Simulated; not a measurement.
# Timings for CH7FOSi3: r²SCAN, CCSD(T) and more

CH7FOSi3 (SMILES O=C[SiH2][SiH2][SiH2]F) has 13 atoms, and is taken here as neutral and with spin multiplicity 1. A run at the CCSD(T)/def2-SVP level (131 basis functions) needed 21 s, on 2 threads of an Intel Xeon Platinum 8259CL (Cascade Lake). Every run below took under a minute.

Neighbour distances include: Si–Si 2.36 Å, Si–F 1.64 Å, Si–C 1.95 Å, C–O 1.21 Å. Single points, computed with an electronic-structure code. Each run used 2 threads of an Intel Xeon Platinum 8259CL (Cascade Lake).
- MP2 (def2-TZVPP, 317 functions; 18 frozen orbitals): 15 s; energy −1084.20591 hartree, correlation energy −1.00281 hartree
- CCSD(T) (def2-SVP, 131 functions; 18 frozen orbitals): 21 s; energy −1083.50545 hartree, correlation energy −0.88000 hartree

No cost ratio is given, since the runs differ in settings.

Another geometry was used too. Neighbour distances include: Si–Si 2.32 Å, Si–F 1.63 Å, Si–C 1.92 Å, C–O 1.21 Å. Single point, computed with an electronic-structure code. Settings: def2-SVP (131 functions); no search from other starts. r²SCAN-D4 took 2.8 s on 2 threads of an Intel Xeon Platinum 8259CL (Cascade Lake). Result: energy −1085.25633 hartree, HOMO–LUMO gap 3.47 eV.

The CCSD(T)/def2-SVP run was launched with `dft run input.yaml --threads 2 --pin off --max-ram 5220MiB --events-out events.jsonl --progress --plain --runs-dir runs`.

Times are wall-clock times, each measured once on a host shared with other jobs, which makes it rough. The times of the program are those of a development build of December 2026. Unless noted, its times include a search for a lower state from other starts. The results hold for the settings shown, and need not be converged.
